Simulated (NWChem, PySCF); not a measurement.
# CH7GaO: results and run times by method

CH7GaO (SMILES C[OH+][GaH3-]) has 10 atoms, and is taken here as neutral and with spin multiplicity 1. A run at the MP2/def2-TZVP level (152 basis functions) took 2.9 min in PySCF, on 1 thread of an Intel Xeon at 2.5 GHz (Skylake/Cascade Lake).

Neighbour distances include: Ga–O 2.15 Å, C–O 1.43 Å, Ga–H 1.57 to 1.58 Å, O–H 0.96 Å. Single points with forces, computed with PySCF 2.14.0. Hardware for each run: 1 thread of an Intel Xeon at 2.5 GHz (Skylake/Cascade Lake).

| Method | Basis | Energy (hartree) | Correlation energy (hartree) | HOMO–LUMO gap (eV) | Dipole (D) | Wall time | Notes |
| --- | --- | --- | --- | --- | --- | --- | --- |
| BP86 | pcseg-1 (90 functions) | −2042.40391 | – | 5.49 | 4.30 | 70 s |  |
| TPSS | def2-SVP (95 functions) | −2042.04831 | – | 5.90 | 4.37 | 80 s |  |
| HF | def2-SVP (95 functions) | −2039.69312 | – | 13.72 | 4.46 | 18 s |  |
| B3LYP | 6-31G* (79 functions) | −2042.13939 | – | 7.04 | 4.34 | 53 s | Cartesian functions |
| PBE0 | def2-SVP (95 functions) | −2041.64140 | – | 7.60 | 4.34 | 60 s |  |
| MP2 | def2-TZVP (152 functions) | −2040.73337 | −0.65730 | – | – | 2.9 min | 11 frozen orbitals |

On like hardware and at like settings, PBE0/def2-SVP took about 0.76 times as long as TPSS/def2-SVP. A ratio under one can come from fewer iterations or a quieter host. No ratio to TPSS/def2-SVP is drawn for B3LYP/6-31G* or MP2/def2-TZVP, since the runs differ in settings.

The geometry is the same as above. Single points with forces, run with NWChem 7.3.0.

| Method | Basis | Energy (hartree) | Correlation energy (hartree) | HOMO–LUMO gap (eV) | Dipole (D) | Notes |
| --- | --- | --- | --- | --- | --- | --- |
| BP86 | pcseg-1 (90 functions) | −2042.40392 | – | 5.49 | 4.30 |  |
| TPSS | def2-SVP (95 functions) | −2042.04830 | – | 5.90 | 4.37 |  |
| HF | def2-SVP (95 functions) | −2039.69312 | – | 13.72 | 4.46 |  |
| PBE0 | def2-SVP (95 functions) | −2041.64140 | – | – | 4.34 |  |
| MP2 | 3-21G (54 functions) | −2030.22777 | −0.25902 | – | – | 11 frozen orbitals |

No ratio to BP86/pcseg-1 is drawn for TPSS/def2-SVP, PBE0/def2-SVP or MP2/3-21G, since the runs differ in hardware or settings.

The MP2/def2-TZVP run was launched with `OMP_NUM_THREADS=1 python input.py`.

Times are wall-clock times, each measured once on a shared host, where other jobs can slow it. The results hold for the settings shown, and need not be converged.
